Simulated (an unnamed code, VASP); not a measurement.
# The cost of calculations on PbTe2

The system is a crystal of composition PbTe2. A run at the HSE06 level (3 atoms, 4×4×4 k mesh) needed 59 min in VASP, with 1 MPI rank on an Intel Xeon (Emerald Rapids).

Cell: 3 atoms, space group R3m, edges of 6.595 Å, angles of 38.4°, 33.12 Å³ per atom. Single points with forces and stress, run with VASP 6.6.1. Settings: no spin polarisation.

| Method | Basis | k mesh | Gap (eV) | Pressure (GPa) | Largest force (eV/Å) | Wall time | Hardware | Notes |
| --- | --- | --- | --- | --- | --- | --- | --- | --- |
| PBE | PAW (Pb_d, Te), 500 eV | 8×8×1 | none | 0.1 | 0.421 | 1.8 min | 1 MPI rank, Intel Xeon | symmetry off; also fields on a grid |
| r²SCAN | PAW (Pb_d, Te), 550 eV | 6×6×6 | none | 0.9 | 0.002 | 6.9 min | 1 MPI rank, Intel Xeon |  |
| HSE06 | PAW (Pb_d, Te), 400 eV | 4×4×4 | none | −0.4 | 0.173 | 59 min | 1 MPI rank, Intel Xeon (Emerald Rapids) |  |

No ratio to PBE is drawn for r²SCAN or HSE06, since the runs differ in hardware or settings. The times of r²SCAN and HSE06 include a first step with PBE, which took 95 s and 22 s.

The cell is the same as above. Single points, computed with the unnamed code. Settings: no spin polarisation. Each run used 4 threads of an Arm Neoverse V1.

| Method | Basis | k mesh | Gap (eV) | Pressure (GPa) | Largest force (eV/Å) | Notes |
| --- | --- | --- | --- | --- | --- | --- |
| PBE | PAW, 420 eV | 6×6×6 | none | – | – | also bands on a path and Wannier functions |
| r²SCAN | PAW, 500 eV | 6×6×6 | none | – | – | also bands on a path and Wannier functions |
| HSE06 | PAW, 420 eV | 4×4×4 | none | −0.1 | 0.149 | also forces and stress |

No ratio to PBE is drawn for r²SCAN or HSE06, since the runs differ in settings.

Starting cell: 3 atoms, space group R3m, edges of 6.549 Å, angles of 38.3°, 32.32 Å³ per atom. Relaxation of cell and atoms, run with the unnamed code. Settings: plane waves to 500 eV with PAW; a 6×6×6 k mesh; no spin polarisation; r²SCAN+rVV10. Result: relaxed volume 33.09 Å³/atom, no gap.

Each step of the HSE06 (VASP) run was launched with `mpirun -np 1 vasp_std > vasp.out`.

Each time is the wall time of a single run on a shared host, where other jobs can slow it. The unnamed code was a development build of December 2026. The 8×8×1 mesh is coarse, and a denser one would cost more. The results hold for the settings shown, and need not be converged.
